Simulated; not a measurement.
# The cost of calculations on HfSnO4

The system is a crystal of composition HfSnO4. A run at the HSE06 level (6 atoms, 6×6×6 k mesh) took 93 s, on one NVIDIA H100 GPU and 2 threads of an AMD EPYC 7R13 (Zen 3). Every run below took under five minutes.

Cell: 6 atoms, space group R-3m, edges of 6.342 Å, angles of 32.4°, 10.83 Å³ per atom. Single points with forces, stress and bands on a path, computed with an electronic-structure code. Settings: no spin polarisation.

| Method | Basis | k mesh | Gap (eV) | Pressure (GPa) | Largest force (eV/Å) | Wall time | Hardware |
| --- | --- | --- | --- | --- | --- | --- | --- |
| PBE | PAW, 420 eV | 8×8×8 | 2.40 | 7.6 | 0.140 | 4.8 s | 2 threads, AMD EPYC 7R13 (Zen 3) |
| r²SCAN | PAW, 500 eV | 8×8×8 | 2.92 | 0.0 | 0.001 | 8.5 s | 2 threads, AMD EPYC 7R13 (Zen 3) |
| HSE06 | PAW, 420 eV | 6×6×6 | 3.84 | −1.4 | 0.093 | 93 s | 1 × NVIDIA H100 + 2 threads, AMD EPYC 7R13 (Zen 3) |
| PBE0 | PAW, 420 eV | 6×6×6 | 4.56 | −1.4 | 0.098 | 1.7 min | 1 × NVIDIA H100 + 2 threads, AMD EPYC 7R13 (Zen 3) |

No ratio to PBE is drawn for r²SCAN, HSE06 or PBE0, since the runs differ in hardware or settings.

Starting cell: 6 atoms, space group R-3m, edges of 6.455 Å, angles of 32°, 11.21 Å³ per atom. Relaxations of cell and atoms, computed with an electronic-structure code. Settings: an 8×8×8 k mesh; no spin polarisation. Hardware for each run: 4 threads of an AMD EPYC 9R45 (Zen 5).

| Method | Basis | Relaxed volume (Å³/atom) | Gap (eV) | Wall time |
| --- | --- | --- | --- | --- |
| PBEsol | PAW, 420 eV | 10.84 | 2.27 | 6.5 s |
| r²SCAN | PAW, 500 eV | 10.83 | 2.92 | 8.8 s |

No ratio is drawn from the two times, since the runs differ in settings.

The r²SCAN (relaxation) run was launched with `dft run input.yaml --threads 4 --pin off --max-ram 6451MiB --backend cpu --events-out ev --progress --plain --runs-dir out`.

Each time is the wall time of a single run on a shared host, where other jobs can slow it. Other jobs may have used the GPU too. The times of the program are those of a development build of December 2026. Gaps are read on the k mesh, which can miss the band edges. The results hold for the settings shown, and need not be converged.
